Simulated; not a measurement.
What PBEsol and r²SCAN cost for K2SiAs2

The system is a crystal of composition K2SiAs2. A relaxation of cell and atoms at the r²SCAN+rVV10 level (5 atoms, 8×8×8 k mesh) took 2.0 min, on 2 threads of an Arm Neoverse V2. Every run below took under five minutes.

Starting cell: 5 atoms, space group I4/mmm, edges of 10.842 Å, angles of 160.5°, 160.5° and 27.7°, 28.32 Å³ per atom. Relaxation of cell and atoms, computed with an electronic-structure code. Further output: fields on a grid. Settings: plane waves to 500 eV with PAW; an 8×8×8 k mesh; no spin polarisation. r²SCAN+rVV10 took 2.0 min on 2 threads of an Arm Neoverse V2. Result: relaxed volume 28.39 Å³/atom, no gap.

Starting cell: 5 atoms, space group I4/mmm, edges of 7.854 Å, angles of 146.3°, 146.3° and 48.4°, 29.69 Å³ per atom. Relaxation of cell and atoms, run with an electronic-structure code. Settings: plane waves to 420 eV with PAW; a 6×6×6 k mesh; no spin polarisation. PBEsol took 69 s on 2 threads of an Arm Neoverse V2. Result: relaxed volume 28.32 Å³/atom, no gap.

The r²SCAN+rVV10 run was launched with:
    dft run input.yaml --threads 2 --pin off --max-ram 2211MiB --backend cpu --events-out ev --progress --plain --runs-dir out

Times are wall-clock times, each measured once on a host shared with other jobs, which makes it rough. The program was a development build of December 2026, and later builds may differ in speed. Results belong to these settings; their convergence is not shown here.
